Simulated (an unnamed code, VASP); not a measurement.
# The cost of calculations on GaAl3As4

The system is a crystal of composition GaAl3As4. A run at the HSE06 level (8 atoms, 4×4×4 k mesh) took 2.4 min in the unnamed code, on 4 threads of an Arm Neoverse V1.

Cell: 8 atoms, space group P-43m, edges of 5.676 Å, angles of 90°, 22.86 Å³ per atom. Single points with forces, stress and bands on a path, computed with the unnamed code. Settings: a 4×4×4 k mesh; no spin polarisation. Each run used 4 threads of an Arm Neoverse V1.
- PBE (plane waves to 420 eV with PAW): 9.8 s; gap 1.13 eV, pressure 2.1 GPa, largest force 0.048 eV/Å
- r²SCAN (plane waves to 500 eV with PAW): 7.0 s; gap 1.52 eV, pressure 0.0 GPa, largest force 0.001 eV/Å
- HSE06 (plane waves to 420 eV with PAW): 2.4 min; gap 1.90 eV, pressure 0.3 GPa, largest force 0.012 eV/Å
- PBE0 (plane waves to 420 eV with PAW): 2.3 min; gap 2.51 eV, pressure 0.1 GPa, largest force 0.004 eV/Å

No ratio to PBE is drawn for r²SCAN, HSE06 or PBE0, since the runs differ in settings. The gap is 0.77 eV wider with HSE06 than with PBE.

Starting cell: 8 atoms, space group P-43m, edges of 5.733 Å, angles of 90°, 23.55 Å³ per atom. Relaxation of cell and atoms, computed with VASP 6.6.1. Settings: plane waves to 550 eV with PAW (Al, As, Ga_d); a 4×4×4 k mesh; no spin polarisation. r²SCAN result: relaxed volume 22.86 Å³/atom, gap 1.51 eV.

The HSE06 run was launched with `dft run input.yaml --threads 4 --pin off --max-ram 6451MiB --backend cpu --events-out ev --progress --plain --runs-dir out`.

Times are wall-clock times, each measured once on a host shared with other jobs, which makes it rough. The unnamed code was a development build of December 2026, and later builds may differ in speed. Gaps are read on the k mesh, which can miss the band edges. The results hold for the settings shown, and need not be converged.
